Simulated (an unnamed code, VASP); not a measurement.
# What PBE and r²SCAN cost for K3Pb

The system is a crystal of composition K3Pb. A run at the r²SCAN level (4 atoms, 10×10×10 k mesh) finished in 12 min in VASP, with 1 MPI rank on an AMD EPYC (Zen 5).

Cell: 4 atoms, space group Fm-3m, edges of 6.394 Å, angles of 60°, 46.22 Å³ per atom. Single points, computed with VASP 6.6.1. Settings: no spin polarisation. Hardware for each run: 1 MPI rank on an AMD EPYC (Zen 5).
- PBE (plane waves to 500 eV with PAW (K_sv, Pb_d); 15×15×15 mesh): 7.6 min; no gap, pressure 0.0 GPa
- RPBE (plane waves to 500 eV with PAW (K_sv, Pb_d); 10×10×10 mesh): 3.0 min; no gap, pressure 0.7 GPa
- r²SCAN (plane waves to 520 eV with PAW (K_sv, Pb_d); 10×10×10 mesh): 12 min; no gap, pressure −0.4 GPa

No ratio to PBE is drawn for r²SCAN, since the runs differ in settings. The time of r²SCAN includes a first step with PBE, which took 2.5 min.

Starting cell: 4 atoms, space group Fm-3m, edges of 6.019 Å, angles of 60°, 38.55 Å³ per atom. Relaxation of cell and atoms, run with the unnamed code. Settings: plane waves to 500 eV with PAW; an 8×8×8 k mesh; no spin polarisation; r²SCAN. Result: relaxed volume 43.94 Å³/atom, no gap.

Each step of the r²SCAN (VASP) run was launched with `mpirun -np 1 vasp_std > vasp.out`.

Times are wall-clock times, each measured once on a shared host, where other jobs can slow it. Results belong to these settings; their convergence is not shown here.
